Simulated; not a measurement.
# C3H10BN at 8 levels of theory: results, times and hardware

C3H10BN (SMILES CBC(C)N) has 15 atoms, and is taken here as neutral and with spin multiplicity 1. A run at the CCSD(T)/def2-TZVPP level (295 basis functions) finished in 15 min, on 4 threads of an Arm Neoverse V1.

Neighbour distances include: C–N 1.46 Å, C–C 1.53 Å, B–C 1.55 to 1.57 Å, N–H 1.01 Å. Single points, run with an electronic-structure code. Hardware for each run: 4 threads of an Arm Neoverse V1.

| Method | Basis | Energy (hartree) | Correlation energy (hartree) | HOMO–LUMO gap (eV) | Dipole (D) | Wall time | Notes |
| --- | --- | --- | --- | --- | --- | --- | --- |
| PBE-D4 | def2-TZVPP (295 functions) | −199.72488 | – | 3.56 | 1.24 | 3.0 s | also forces |
| r²SCAN-D4 | def2-TZVPP (295 functions) | −199.87844 | – | 4.24 | 1.23 | 6.0 s | also forces |
| B3LYP-D4 | def2-TZVPP (295 functions) | −200.03568 | – | 5.55 | 1.23 | 6.0 s | also forces |
| PBE0-D4 | def2-TZVPP (295 functions) | −199.76072 | – | 6.01 | – | 3.4 s |  |
| ωB97X-V | def2-TZVPP (295 functions) | −199.94879 | – | 10.67 | – | 9.5 s |  |
| B2PLYP | def2-TZVPP (295 functions) | −199.81339 | – | – | – | 7.0 s | 5 frozen orbitals |
| MP2 | def2-QZVPP (585 functions) | −199.53595 | −0.90200 | – | – | 38 s | 5 frozen orbitals |
| CCSD(T) | def2-TZVPP (295 functions) | −199.56071 | −0.93651 | – | – | 15 min | 5 frozen orbitals |

With matching settings and hardware, r²SCAN-D4/def2-TZVPP took about 2.0 times as long as PBE-D4/def2-TZVPP, and B3LYP-D4/def2-TZVPP about 2.0 times. No ratio to PBE-D4/def2-TZVPP is drawn for the other higher levels, since the runs differ in settings.

The CCSD(T)/def2-TZVPP run was launched with `dft run in.yaml --threads 4 --pin off --events-out ev --progress --plain --max-ram 10444MiB`.

Times are wall-clock times, each measured once on a shared host, where other jobs can slow it. The program was a development build of December 2026, and later builds may differ in speed. Unless noted, its times include a search for a lower state from other starts. The results hold for the settings shown, and need not be converged.
